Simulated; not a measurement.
# CO2S2: results and run times by method

CO2S2 (SMILES O=C=O.[S][S]) has 5 atoms, and is taken here as neutral and with spin multiplicity 1. A run at the r²SCAN-D4/def2-SVP level (78 basis functions) took 5.7 s, on 1 thread of an Arm Neoverse N1.

Neighbour distances: S–S 1.90 Å, C–O 1.14 Å. No bond of normal length joins CO2 and S2, which come within 3.56 Å. Single points, computed with an electronic-structure code. Hardware for each run: 1 thread of an Arm Neoverse N1.

| Method | Basis | Energy (hartree) | Wall time | Notes |
| --- | --- | --- | --- | --- |
| r²SCAN-D4 | def2-SVP (78 functions) | −984.37689 | 5.7 s | no search from other starts |
| HF | STO-3G (33 functions) | −971.32367 | 0.64 s |  |

No cost ratio is given, since the runs differ in settings.

The r²SCAN-D4/def2-SVP run was launched with `dft run input.yaml --threads 1 --pin off --max-ram 2610MiB --events-out events.jsonl --progress --plain --runs-dir runs`.

Each time is the wall time of a single run on a host shared with other jobs, which makes it rough. The times of the program are those of a development build of December 2026. Unless noted, its times include a search for a lower state from other starts. Results belong to these settings; their convergence is not shown here.
